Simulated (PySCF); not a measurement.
# C4H10S2: results and run times by method

C4H10S2 (SMILES CC(C)CSS) has 16 atoms, and is taken here as neutral and with spin multiplicity 1. An NMR calculation at the PBE0/pcSseg-1 level (166 basis functions) finished in 13 s in PySCF, on 1 thread of an Intel Xeon 6975P-C (Granite Rapids).

Neighbour distances include: S–S 2.04 Å, C–S 1.83 Å, C–C 1.52 to 1.53 Å, S–H 1.34 Å. NMR calculation, computed with PySCF 2.14.0 (with in-house routines). Settings: pcSseg-1 (166 functions); density fitting; continuum solvent, acetonitrile. PBE0 took 13 s on 1 thread of an Intel Xeon 6975P-C (Granite Rapids). Result: mean C shielding 155.7 ppm, mean H shielding 30.01 ppm, HOMO–LUMO gap 6.52 eV.

Neighbour distances include: S–S 2.04 Å, C–S 1.83 Å, C–C 1.52 to 1.53 Å, S–H 1.34 Å. NMR calculation, computed with PySCF 2.14.0 (with in-house routines). Settings: pcSseg-1 (166 functions); density fitting. CAM-B3LYP took 26 s on 1 thread of an Arm Neoverse V1. Result: mean C shielding 148.5 ppm, mean H shielding 30.17 ppm, HOMO–LUMO gap 8.95 eV.

Each time is the wall time of a single run on a shared host, where other jobs can slow it. The results hold for the settings shown, and need not be converged.
